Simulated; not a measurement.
# The cost of calculations on AlSiNH4

AlSiNH4 has 7 atoms, and is taken here as neutral and with spin multiplicity 1. A run at the CCSD(T)/def2-TZVPP level (171 basis functions) finished in 19 s, on 2 threads of an Arm Neoverse V2. Every run below took under a minute.

Neighbour distances include: Al–Si 2.47 Å, Si–N 1.71 Å, Si–H 1.51 Å, Al–H 1.62 Å. Single points, computed with an electronic-structure code. Settings: def2-TZVPP (171 functions). Each run used 2 threads of an Arm Neoverse V2.

| Method | Energy (hartree) | Correlation energy (hartree) | HOMO–LUMO gap (eV) | Wall time | Notes |
| --- | --- | --- | --- | --- | --- |
| PBE-D4 | −588.72785 | – | – | 1.6 s |  |
| r²SCAN-D4 | −588.98680 | – | – | 3.2 s |  |
| B3LYP-D4 | −589.13277 | – | – | 2.4 s |  |
| PBE0-D4 | −588.77519 | – | 3.18 | 2.0 s |  |
| ωB97M-V | −589.00483 | – | – | 8.0 s |  |
| CCSD(T) | −588.08000 | −0.46358 | – | 19 s | 11 frozen orbitals |

At the same numerical settings on the same kind of machine, r²SCAN-D4 took about 2.0 times as long as PBE-D4, ωB97M-V about 5.0 times and CCSD(T) about 12 times.

The CCSD(T) run was launched with `dft run in.yaml --threads 2 --pin off --events-out ev --progress --plain --max-ram 4352MiB`.

Each time is the wall time of a single run on a host shared with other jobs, which makes it rough. The program was a development build of December 2026, and later builds may differ in speed. Unless noted, its times include a search for a lower state from other starts. The results hold for the settings shown, and need not be converged.
